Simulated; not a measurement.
# CH7GeNSi: results and run times by method

CH7GeNSi has 11 atoms, and is taken here as neutral and with spin multiplicity 1. A run at the r²SCAN-D4/def2-SVP level (113 basis functions) took 2.0 s, on 2 threads of an Arm Neoverse V1.

Neighbour distances include: Ge–N 1.65 Å, Si–N 1.72 Å, Si–C 1.90 Å, Si–H 1.47 Å. No bond of normal length joins CH5GeNSi, H and H, which come within 0.80 Å. Single points, run with an electronic-structure code. Each one ran with 2 threads of an Arm Neoverse V1.

| Method | Basis | Energy (hartree) | Wall time | Notes |
| --- | --- | --- | --- | --- |
| r²SCAN-D4 | def2-SVP (113 functions) | −2463.03789 | 2.0 s | no search from other starts |
| HF | STO-3G (44 functions) | −2432.54274 | 0.24 s |  |

No cost ratio is given, since the runs differ in settings.

The r²SCAN-D4/def2-SVP run was launched with `dft run input.yaml --threads 2 --pin off --max-ram 4350MiB --events-out events.jsonl --progress --plain --runs-dir runs`.

Each time is the wall time of a single run on a host shared with other jobs, which makes it rough. The program was a development build of December 2026, and later builds may differ in speed. Unless noted, its times include a search for a lower state from other starts. The results hold for the settings shown, and need not be converged.
